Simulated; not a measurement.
Timings for Li7Sn2: PBE and PBE0

Li7Sn2 has 9 atoms, and is taken here with a charge of −1 and with spin multiplicity 1. A run at the PBE0-D4/def2-TZVPD level (231 basis functions) finished in 11 s, on 4 threads of an Arm Neoverse N1, building on an earlier run.

Neighbour distances: Sn–Sn 3.35 Å, Li–Sn 2.66 to 2.84 Å, Li–Li 2.89 to 3.12 Å. Single points, computed with an electronic-structure code. Settings: def2-TZVPD (231 functions); no search from other starts; core potential; started from an earlier run. Hardware for each run: 4 threads of an Arm Neoverse N1.

Method   Energy (hartree)  HOMO–LUMO gap (eV)  Wall time
PBE-D4   −481.28312        0.55                7.0 s
PBE0-D4  −481.32082        1.44                11 s

No cost ratio is given, because of a start from an earlier run. The highest filled level lies above zero in at least one run, where the extra charge is then held only by the finite basis.

The PBE0-D4 run was launched with:
    dft run in.yaml --threads 4 --pin off --events-out ev --progress --plain --max-ram 8704MiB

Times are wall-clock times, each measured once on a shared host, where other jobs can slow it. The program was a development build of December 2026, and later builds may differ in speed. Results belong to these settings; their convergence is not shown here.
